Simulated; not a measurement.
# SiNH2Cl3 at 5 levels of theory: results, times and hardware

SiNH2Cl3 has 7 atoms, and is taken here as neutral and with spin multiplicity 3, which need not be its ground state. A run at the CCSD(T)/def2-SVP level (96 basis functions) needed 20 s, on 2 threads of an Arm Neoverse V1. Every run below took under a minute.

Neighbour distances: Si–Cl 2.06 to 2.08 Å, Si–N 1.71 Å, N–H 1.02 Å. Single points, run with an electronic-structure code. Settings: def2-TZVP (191 functions); unrestricted; no search from other starts. Each run used 4 threads of an Intel Xeon at 2.5 GHz.
- PBE-D4 (started from an earlier run): 9.5 s; energy −1725.33497 hartree
- r²SCAN-D4 (started from an earlier run): 16 s; energy −1725.95148 hartree
- PBE0-D4: 21 s; energy −1725.45695 hartree

No ratio to PBE-D4 is drawn for r²SCAN-D4 or PBE0-D4, because of different settings or a start from an earlier run.

Another geometry was used too. Neighbour distances: Si–Cl 2.09 to 2.14 Å, Si–N 2.05 Å, N–H 1.03 Å. Single points, computed with an electronic-structure code. Settings: unrestricted. Hardware for each run: 2 threads of an Arm Neoverse V1.
- MP2 (def2-TZVPP, 227 functions; 21 frozen orbitals): 13 s; energy −1724.03667 hartree, correlation energy −0.85616 hartree
- CCSD(T) (def2-SVP, 96 functions; 21 frozen orbitals): 20 s; energy −1723.22670 hartree, correlation energy −0.69509 hartree

No ratio is drawn from the two times, since the runs differ in settings.

The CCSD(T)/def2-SVP run was launched with `dft run input.yaml --threads 2 --pin off --max-ram 5220MiB --events-out events.jsonl --progress --plain --runs-dir runs`.

Times are wall-clock times, each measured once on a shared host, where other jobs can slow it. The times of the program are those of a development build of December 2026. Unless noted, its times include a search for a lower state from other starts. Results belong to these settings; their convergence is not shown here.
